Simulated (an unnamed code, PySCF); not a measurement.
What PBE0 cost for GeN2H9Cl

GeN2H9Cl (SMILES N.N.[Cl][GeH3]) has 13 atoms, and is taken here as neutral and with spin multiplicity 1. An NMR calculation at the PBE0/pcSseg-1 level (144 basis functions) took 20 s in PySCF, on 1 thread of an Arm Neoverse V1.

Neighbour distances: Ge–Cl 2.20 Å, Ge–H 1.53 to 1.54 Å, N–H 1.02 Å. No bond of normal length joins GeH3Cl, NH3 and NH3, which come within 2.13 Å. NMR calculation with field gradients, computed with PySCF 2.14.0 (with in-house routines). Settings: pcSseg-1 (144 functions); density fitting. PBE0 took 20 s on 1 thread of an Arm Neoverse V1. Result: mean H shielding 29.01 ppm, HOMO–LUMO gap 7.14 eV.

Neighbour distances at the start: Ge–Cl 2.21 Å, Ge–H 1.52 to 1.53 Å, N–H 1.00 to 1.01 Å. No bond of normal length joins GeH3Cl, NH3 and NH3, which come within 2.16 Å. Geometry optimisation, computed with the unnamed code. Settings: def2-SVP (123 functions); unrestricted HF. Result: energy −2648.54498 hartree, dipole 3.57 D.

Each time is the wall time of a single run on a shared host, where other jobs can slow it. The results hold for the settings shown, and need not be converged.
